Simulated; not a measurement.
# C4H6BBr at 4 levels of theory: results, times and hardware

C4H6BBr (SMILES CC#CB(C)Br) has 12 atoms, and is taken here as neutral and with spin multiplicity 1. A run at the CCSD(T)/def2-SVP level (132 basis functions) took 25 s, on 4 threads of an Arm Neoverse V1. Every run below took under a minute.

Neighbour distances: B–Br 1.93 Å, C–C 1.22 to 1.45 Å, B–C 1.51 to 1.56 Å, C–H 1.10 to 1.11 Å. Single points, computed with an electronic-structure code. Each run used 4 threads of an Arm Neoverse V1.

| Method | Basis | Energy (hartree) | Correlation energy (hartree) | HOMO–LUMO gap (eV) | Dipole (D) | Wall time | Notes |
| --- | --- | --- | --- | --- | --- | --- | --- |
| PBE0 | def2-SVPD (189 functions) | −2754.08508 | – | 5.88 | 2.78 | 5.1 s | also forces |
| MP2 | def2-TZVPP (287 functions) | −2753.15766 | −1.01809 | – | – | 6.9 s | 14 frozen orbitals |
| CCSD(T) | def2-SVP (132 functions) | −2752.54713 | −0.91819 | – | – | 25 s | 14 frozen orbitals |

No ratio to PBE0/def2-SVPD is drawn for MP2/def2-TZVPP or CCSD(T)/def2-SVP, since the runs differ in settings.

Another geometry was used too. Neighbour distances: B–Br 1.90 Å, C–C 1.21 to 1.44 Å, B–C 1.50 to 1.58 Å, C–H 1.09 Å. Single point, computed with an electronic-structure code. Settings: def2-SVP (132 functions); no search from other starts. r²SCAN-D4 took 1.7 s on 4 threads of an Arm Neoverse V1. Result: energy −2754.47573 hartree.

The CCSD(T)/def2-SVP run was launched with `dft run input.yaml --threads 4 --pin off --max-ram 7830MiB --events-out events.jsonl --progress --plain --runs-dir runs`.

Times are wall-clock times, each measured once on a host shared with other jobs, which makes it rough. The times of the program are those of a development build of December 2026. Unless noted, its times include a search for a lower state from other starts. Results belong to these settings; their convergence is not shown here.
